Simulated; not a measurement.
# How long does r²SCAN take for Si2H2O?

Si2H2O (SMILES O=[SiH][SiH]) has 5 atoms, and is taken here as neutral and with spin multiplicity 1. A run at the r²SCAN-D4/def2-SVP level (60 basis functions) needed 0.80 s, on 1 thread of an Intel Xeon 6975P-C (Granite Rapids).

Neighbour distances: Si–Si 2.27 Å, Si–O 1.52 Å, Si–H 1.48 to 1.51 Å. Single points, run with an electronic-structure code. Each run used 1 thread of an Intel Xeon 6975P-C (Granite Rapids).
- r²SCAN-D4 (def2-SVP, 60 functions; no search from other starts): 0.80 s; energy −654.98686 hartree, HOMO–LUMO gap 1.56 eV
- HF (STO-3G, 25 functions): 0.10 s; energy −646.04747 hartree

No ratio is drawn from the two times, since the runs differ in settings.

The r²SCAN-D4/def2-SVP run was launched with `dft run input.yaml --threads 1 --pin off --max-ram 2610MiB --events-out events.jsonl --progress --plain --runs-dir runs`.

Each time is the wall time of a single run on a host shared with other jobs, which makes it rough. The program was a development build of December 2026, and later builds may differ in speed. Unless noted, its times include a search for a lower state from other starts. The results hold for the settings shown, and need not be converged.
